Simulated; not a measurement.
# The cost of calculations on CaSi63C64

The system is a supercell of composition CaSi63C64 with a charge of +1 per cell. A run at the HSE06 level (128 atoms, 1×1×1 shifted k mesh) finished in 73 s, on one NVIDIA H100 GPU and 4 threads of an AMD EPYC 7R13 (Zen 3), building on an earlier run. Every run below took under five minutes.

Cell: 128 atoms, edges of 12.388 Å, angles of 60°, 10.50 Å³ per atom. Single points with forces, run with an electronic-structure code. Settings: spin-polarised; total moment held. Each one ran with one NVIDIA H100 GPU and 4 threads of an AMD EPYC 7R13 (Zen 3).
- PBE (plane waves to 420 eV with PAW (an earlier set); 1×1×1 shifted mesh; started from an earlier run): 9.6 s; gap 0.31 eV, largest force 0.002 eV/Å, net moment 1.00 μB
- r²SCAN (plane waves to 500 eV with PAW (an earlier set); 2×2×2 shifted mesh): 22 s; gap 0.29 eV, largest force 0.300 eV/Å, net moment 1.00 μB
- HSE06 (plane waves to 420 eV with PAW (an earlier set); 1×1×1 shifted mesh; started from an earlier run; also populations, field gradients and analysis of states): 73 s; largest force 0.405 eV/Å

No ratio to PBE is drawn for r²SCAN or HSE06, since the runs differ in settings. At one k point in this cell, the results of HSE06 may be off.

Each time is the wall time of a single run on a host shared with other jobs, which makes it rough. Other jobs may have used the GPU too. The times of the program are those of a development build of December 2026. With spin, its times can include a search for a lower state. Gaps lie between the cell's highest filled and lowest empty level on the k mesh. The results hold for the settings shown, and need not be converged.
